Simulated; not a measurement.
# The cost of calculations on C2H11NOSi2

C2H11NOSi2 (SMILES CO[SiH2]N(C)[SiH3]) has 17 atoms, and is taken here as neutral and with spin multiplicity 1. A run at the CCSD(T)/def2-SVP level (147 basis functions) needed 75 s, on 2 threads of an Intel Xeon at 2.5 GHz (Skylake/Cascade Lake).

Neighbour distances include: Si–O 1.67 Å, Si–N 1.75 to 1.76 Å, C–O 1.41 Å, C–N 1.47 Å. Single points, run with an electronic-structure code. Each one ran with 2 threads of an Intel Xeon at 2.5 GHz (Skylake/Cascade Lake).

| Method | Basis | Energy (hartree) | Correlation energy (hartree) | Wall time | Notes |
| --- | --- | --- | --- | --- | --- |
| MP2 | def2-TZVPP (362 functions) | −790.55421 | −1.05189 | 39 s | 14 frozen orbitals |
| CCSD(T) | def2-SVP (147 functions) | −789.98661 | −0.94282 | 75 s | 14 frozen orbitals |

No cost ratio is given, since the runs differ in settings.

Another geometry was used too. Neighbour distances include: Si–O 1.62 Å, Si–N 1.74 Å, C–O 1.40 Å, C–N 1.45 Å. Single point, computed with an electronic-structure code. Settings: def2-SVP (147 functions); no search from other starts. r²SCAN-D4 took 4.2 s on 2 threads of an Intel Xeon at 2.5 GHz (Skylake/Cascade Lake). Result: energy −791.32479 hartree, HOMO–LUMO gap 6.19 eV.

The CCSD(T)/def2-SVP run was launched with `dft run input.yaml --threads 2 --pin off --max-ram 5220MiB --events-out events.jsonl --progress --plain --runs-dir runs`.

Times are wall-clock times, each measured once on a host shared with other jobs, which makes it rough. The program was a development build of December 2026, and later builds may differ in speed. Unless noted, its times include a search for a lower state from other starts. Results belong to these settings; their convergence is not shown here.
